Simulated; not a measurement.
# The cost of calculations on CH6Ge2Si

CH6Ge2Si (SMILES [CH2]1[GeH]2[SiH2][GeH]12) has 10 atoms, and is taken here as neutral and with spin multiplicity 1. A run at the CCSD(T)/def2-SVP level (126 basis functions) needed 25 s, on 2 threads of an Arm Neoverse V1. Every run below took under a minute.

Neighbour distances include: Ge–Ge 2.81 Å, Ge–Si 2.42 Å, Ge–C 2.01 Å, Ge–H 1.57 Å. Single points, run with an electronic-structure code. Each run used 2 threads of an Arm Neoverse V1.
- PBE0 (def2-TZVPD, 242 functions; also forces): 16 s; energy −4484.51408 hartree, HOMO–LUMO gap 3.80 eV, dipole 0.50 D
- MP2 (def2-TZVPP, 253 functions; 24 frozen orbitals): 15 s; energy −4481.81081 hartree, correlation energy −0.81911 hartree
- CCSD(T) (def2-SVP, 126 functions; 24 frozen orbitals): 25 s; energy −4481.08250 hartree, correlation energy −0.76631 hartree

No ratio to PBE0/def2-TZVPD is drawn for MP2/def2-TZVPP or CCSD(T)/def2-SVP, since the runs differ in settings.

Another geometry was used too. Neighbour distances include: Ge–Ge 2.89 Å, Ge–Si 2.43 Å, Ge–C 2.01 Å, Ge–H 1.62 Å. Single point, computed with an electronic-structure code. Settings: def2-SVP (126 functions); no search from other starts. r²SCAN-D4 took 3.3 s on 2 threads of an Arm Neoverse V1. Result: energy −4484.45953 hartree.

The CCSD(T)/def2-SVP run was launched with `dft run input.yaml --threads 2 --pin off --max-ram 4350MiB --events-out events.jsonl --progress --plain --runs-dir runs`.

Each time is the wall time of a single run on a shared host, where other jobs can slow it. The program was a development build of December 2026, and later builds may differ in speed. Unless noted, its times include a search for a lower state from other starts. The results hold for the settings shown, and need not be converged.
